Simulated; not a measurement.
# CH2MgO: results and run times by method

CH2MgO has 5 atoms, and is taken here as neutral and with spin multiplicity 1. A run at the CCSD(T)/def2-TZVPP level (122 basis functions) took 14 s, on 2 threads of an Arm Neoverse V1.

Neighbour distances: Mg–C 2.30 Å, C–O 1.33 Å, O–H 0.96 Å, C–H 1.11 Å. Single points, run with an electronic-structure code. Settings: def2-TZVPP (122 functions). Each one ran with 2 threads of an Arm Neoverse V1.
- PBE-D4: 1.2 s; energy −314.30556 hartree
- r²SCAN-D4: 2.7 s; energy −314.45877 hartree
- B3LYP-D4: 1.3 s; energy −314.58112 hartree
- PBE0-D4: 1.1 s; energy −314.31533 hartree, HOMO–LUMO gap 2.46 eV
- ωB97M-V: 5.0 s; energy −314.49378 hartree
- CCSD(T) (3 frozen orbitals): 14 s; energy −314.07399 hartree, correlation energy −0.63919 hartree

On like hardware and at like settings, r²SCAN-D4 took about 2.1 times as long as PBE-D4, ωB97M-V about 4.0 times and CCSD(T) about 11 times.

The CCSD(T) run was launched with `dft run in.yaml --threads 2 --pin off --events-out ev --progress --plain --max-ram 4352MiB`.

Each time is the wall time of a single run on a host shared with other jobs, which makes it rough. The times of the program are those of a development build of December 2026. Unless noted, its times include a search for a lower state from other starts. Results belong to these settings; their convergence is not shown here.
